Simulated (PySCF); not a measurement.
# Timings for C4H10BrGa: CAM-B3LYP and PBE0

C4H10BrGa (SMILES C[C](C)(C)[GaH][Br]) has 16 atoms, and is taken here as neutral and with spin multiplicity 1. An NMR calculation at the PBE0/pcSseg-1 level (200 basis functions) finished in 26 s in PySCF, on 1 thread of an Intel Xeon 6975P-C (Granite Rapids). Every run below took under a minute.

Neighbour distances include: Ga–Br 2.30 Å, Ga–C 2.09 Å, C–C 1.53 Å, Ga–H 1.60 Å. NMR calculations with field gradients, run with PySCF 2.14.0 (with in-house routines). Settings: pcSseg-1 (200 functions); density fitting. Each run used 1 thread of an Intel Xeon 6975P-C (Granite Rapids).
- CAM-B3LYP (continuum solvent, chloroform): 36 s; mean C shielding 150.9 ppm, mean H shielding 29.78 ppm, HOMO–LUMO gap 8.02 eV
- PBE0: 26 s; mean C shielding 152.6 ppm, mean H shielding 29.69 ppm, HOMO–LUMO gap 5.69 eV

No ratio is drawn from the two times, since the runs differ in settings.

Times are wall-clock times, each measured once on a shared host, where other jobs can slow it. The results hold for the settings shown, and need not be converged.
